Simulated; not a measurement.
# Ga36N36 at 3 levels of theory: results, times and hardware

The system is a slab of composition Ga36N36. A run at the HSE06 level (72 atoms, 1×1×1 k mesh) took 2.3 min, on one NVIDIA GB300 GPU and 8 threads of an Arm Neoverse V2. Every run below took under five minutes.

Cell: 72 atoms, edges of 19.095, 19.095 and 15.000 Å, angles of 90°, 90° and 120°. Single points with forces, populations and analysis of states, computed with an electronic-structure code. Settings: a 1×1×1 k mesh; no spin polarisation. Each one ran with one NVIDIA GB300 GPU and 8 threads of an Arm Neoverse V2.
- PBEsol (plane waves to 420 eV with PAW; also stress): 7.2 s; gap 2.33 eV
- r²SCAN (plane waves to 500 eV with PAW): 15 s; gap 2.74 eV
- HSE06 (plane waves to 420 eV with PAW): 2.3 min; gap 3.56 eV

No ratio to PBEsol is drawn for r²SCAN or HSE06, since the runs differ in settings. From PBEsol to HSE06 the gap goes from 2.33 to 3.56 eV.

The HSE06 run was launched with `dft run in.yaml --threads 8 --pin off --max-ram 118750MiB --runs-dir r --events-out ev --progress --plain --backend cuda --devices 0,`.

Times are wall-clock times, each measured once on a host shared with other jobs, which makes it rough. Other jobs may have used the GPU too. The times of the program are those of a development build of December 2026. Gaps lie between the cell's highest filled and lowest empty level on the k mesh. The results hold for the settings shown, and need not be converged.
